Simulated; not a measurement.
# C2H6O2 at 2 levels of theory: results, times and hardware

C2H6O2 (SMILES CC(O)O) has 10 atoms, and is taken here as neutral and with spin multiplicity 3, which need not be its ground state. A run at the B3LYP/6-31G* level (72 basis functions) took 34 s, on 1 thread of an Arm Neoverse V1. Every run below took under a minute.

Neighbour distances: C–O 1.40 Å, C–C 1.51 Å, O–H 0.96 Å, C–H 1.09 to 1.10 Å. Single points, computed with an electronic-structure code. Settings: unrestricted. Hardware for each run: 1 thread of an Arm Neoverse V1.

| Method | Basis | Energy (hartree) | Wall time |
| --- | --- | --- | --- |
| HF | 3-21G (48 functions) | −227.37345 | 2.8 s |
| B3LYP | 6-31G* (72 functions) | −229.96254 | 34 s |

No ratio is drawn from the two times, since the runs differ in settings.

The B3LYP/6-31G* run was launched with `dft run run.yaml --threads 1 --pin off --max-ram 2610MiB --events-out events.jsonl --progress --plain --runs-dir runs`.

Each time is the wall time of a single run on a host shared with other jobs, which makes it rough. The program was a development build of December 2026, and later builds may differ in speed. Unless noted, its times include a search for a lower state from other starts. Results belong to these settings; their convergence is not shown here.
